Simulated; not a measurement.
# The cost of calculations on C8H12Hf

C8H12Hf has 21 atoms, and is taken here with a charge of +1 and with spin multiplicity 2. A run at the PBE0-D4/def2-TZVP level (360 basis functions) needed 27 s, on 4 threads of an Arm Neoverse V2, building on an earlier run.

Neighbour distances: Hf–C 2.14 to 2.89 Å, C–C 1.33 to 1.34 Å, Hf–H 2.15 to 2.47 Å, C–H 1.09 to 1.13 Å. Single points, computed with an electronic-structure code. Settings: def2-TZVP (360 functions); unrestricted; no search from other starts; core potential; started from an earlier run. Each run used 4 threads of an Arm Neoverse V2.

| Method | Energy (hartree) | Wall time |
| --- | --- | --- |
| PBE-D4 | −359.39372 | 13 s |
| PBE0-D4 | −359.39244 | 27 s |

No ratio is drawn from the two times, because of a start from an earlier run.

The PBE0-D4 run was launched with `dft run in.yaml --threads 4 --pin off --events-out ev --progress --plain --max-ram 4787MiB`.

Each time is the wall time of a single run on a host shared with other jobs, which makes it rough. The times of the program are those of a development build of December 2026. Results belong to these settings; their convergence is not shown here.
